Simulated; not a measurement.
# Timings for C4H4FNS2: r²SCAN, CCSD(T) and more

C4H4FNS2 (SMILES N=C1CC(S)=C(F)S1) has 12 atoms, and is taken here as neutral and with spin multiplicity 1. A run at the CCSD(T)/def2-SVP level (140 basis functions) finished in 58 s, on 2 threads of an Arm Neoverse V1.

Neighbour distances include: C–S 1.76 to 1.82 Å, C–F 1.34 Å, C–N 1.27 Å, C–C 1.35 to 1.53 Å. Single points, run with an electronic-structure code. Each one ran with 2 threads of an Arm Neoverse V1.

| Method | Basis | Energy (hartree) | Correlation energy (hartree) | Wall time | Notes |
| --- | --- | --- | --- | --- | --- |
| MP2 | def2-TZVPP (326 functions) | −1104.26851 | −1.42610 | 21 s | 16 frozen orbitals |
| CCSD(T) | def2-SVP (140 functions) | −1103.42800 | −1.22761 | 58 s | 16 frozen orbitals |

No cost ratio is given, since the runs differ in settings.

Another geometry was used too. Neighbour distances include: C–S 1.76 to 1.77 Å, C–F 1.33 Å, C–N 1.25 Å, C–C 1.33 to 1.52 Å. Single point, run with an electronic-structure code. Settings: def2-SVP (140 functions); no search from other starts. r²SCAN-D4 took 4.5 s on 2 threads of an Arm Neoverse V1. Result: energy −1105.07460 hartree, HOMO–LUMO gap 3.77 eV.

The CCSD(T)/def2-SVP run was launched with `dft run input.yaml --threads 2 --pin off --max-ram 5220MiB --events-out events.jsonl --progress --plain --runs-dir runs`.

Times are wall-clock times, each measured once on a shared host, where other jobs can slow it. The program was a development build of December 2026, and later builds may differ in speed. Unless noted, its times include a search for a lower state from other starts. Results belong to these settings; their convergence is not shown here.
